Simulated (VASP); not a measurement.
# W3S at 2 levels of theory: results, times and hardware

The system is a crystal of composition W3S. A relaxation of cell and atoms at the r²SCAN level (4 atoms, 6×6×4 k mesh) needed 29 min in VASP, with 1 MPI rank on an Intel Xeon.

Starting cell: 4 atoms, space group P6/mmm, edges of 4.293, 4.293 and 4.531 Å, angles of 90°, 90° and 120°, 18.08 Å³ per atom. Relaxations of cell and atoms, run with VASP 6.6.1. Settings: a 6×6×4 k mesh.

| Method | Basis | Relaxed volume (Å³/atom) | Gap (eV) | Wall time | Hardware | Notes |
| --- | --- | --- | --- | --- | --- | --- |
| PBE | PAW (S, W_sv), 500 eV | 18.58 | none | 3.1 min | 1 MPI rank, AMD EPYC (Zen 5) | no spin polarisation |
| r²SCAN | PAW (S, W_sv), 550 eV | 18.29 | none | 29 min | 1 MPI rank, Intel Xeon | spin-polarised; also populations |

No ratio is drawn from the two times, since the runs differ in hardware and settings. The time of r²SCAN includes a first relaxation with PBE, which took 6.5 min.

Each step of the r²SCAN run was launched with `mpirun -np 1 vasp_std > vasp.out`.

Each time is the wall time of a single run on a shared host, where other jobs can slow it. Results belong to these settings; their convergence is not shown here.
